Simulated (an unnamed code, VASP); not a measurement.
# The cost of calculations on Cu2As

The system is a crystal of composition Cu2As. A run at the HSE06 level (6 atoms, 4×4×2 k mesh) needed 28 s in the unnamed code, on 4 threads of an Arm Neoverse V2.

Cell: 6 atoms, space group P4/nmm, edges of 3.803, 3.803 and 5.809 Å, angles of 90°, 14.00 Å³ per atom. Single points with forces and stress, computed with the unnamed code. Settings: no spin polarisation.

| Method | Basis | k mesh | Gap (eV) | Pressure (GPa) | Largest force (eV/Å) | Wall time | Hardware | Notes |
| --- | --- | --- | --- | --- | --- | --- | --- | --- |
| PBE | PAW, 420 eV | 6×6×4 | none | 4.1 | 0.223 | 6.9 s | 2 threads, AMD EPYC 7R13 (Zen 3) | also bands on a path |
| r²SCAN | PAW, 500 eV | 4×4×4 | none | −0.3 | 0.087 | 5.2 s | 4 threads, Arm Neoverse V2 | also fields on a grid |
| HSE06 | PAW, 420 eV | 4×4×2 | none | 2.1 | 0.165 | 28 s | 4 threads, Arm Neoverse V2 |  |

No ratio to PBE is drawn for r²SCAN or HSE06, since the runs differ in hardware and settings.

Starting cell: 6 atoms, space group P4/nmm, edges of 3.788, 3.788 and 5.942 Å, angles of 90°, 14.21 Å³ per atom. Relaxations of cell and atoms, computed with VASP 6.6.1. Settings: plane waves to 600 eV with PAW (As, Cu); no spin polarisation.

| Method | k mesh | Relaxed volume (Å³/atom) | Gap (eV) | Hardware |
| --- | --- | --- | --- | --- |
| PBEsol | 14×14×8 | 13.74 | none | 1 MPI rank, Intel Xeon (Emerald Rapids) |
| r²SCAN | 6×6×4 | 14.03 | none | 1 MPI rank, AMD EPYC (Zen 5) |

The HSE06 run was launched with `dft run input.yaml --threads 4 --pin off --max-ram 4608MiB --backend cpu --events-out ev --progress --plain --runs-dir out`.

Each time is the wall time of a single run on a shared host, where other jobs can slow it. The times of the unnamed code are those of a development build of December 2026. The 4×4×2 mesh is coarse, and a denser one would cost more. Results belong to these settings; their convergence is not shown here.
